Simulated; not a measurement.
Timings for C3H8BN: BLYP and LC-ωPBE

C3H8BN (SMILES BN(C)C=C) has 13 atoms, and is taken here as neutral and with spin multiplicity 3, which need not be its ground state. A run at the LC-ωPBE/def2-TZVPP level (267 basis functions) finished in 24 s, on 4 threads of an Intel Xeon Platinum 8488C (Sapphire Rapids).

Neighbour distances include: C–N 1.39 to 1.45 Å, B–N 1.40 Å, C–C 1.33 Å, C–H 1.08 to 1.09 Å. Single point with forces, run with an electronic-structure code. Settings: def2-TZVPP (267 functions); unrestricted. LC-ωPBE took 24 s on 4 threads of an Intel Xeon Platinum 8488C (Sapphire Rapids). Result: energy −198.52399 hartree, dipole 2.17 D.

Another geometry was used too. Neighbour distances include: C–N 1.36 to 1.42 Å, B–N 1.42 Å, C–C 1.38 Å, C–H 1.03 to 1.11 Å. The geometry need not be a minimum. Single point, run with an electronic-structure code. Settings: def2-TZVPP (267 functions); restricted open-shell. BLYP took 6.5 s on 4 threads of an Intel Xeon Platinum 8488C (Sapphire Rapids). Result: energy −198.57274 hartree.

The LC-ωPBE run was launched with:
    dft run in.yaml --threads 4 --pin off --events-out ev --progress --plain --max-ram 10444MiB

Each time is the wall time of a single run on a shared host, where other jobs can slow it. The program was a development build of December 2026, and later builds may differ in speed. Unless noted, its times include a search for a lower state from other starts. The results hold for the settings shown, and need not be converged.
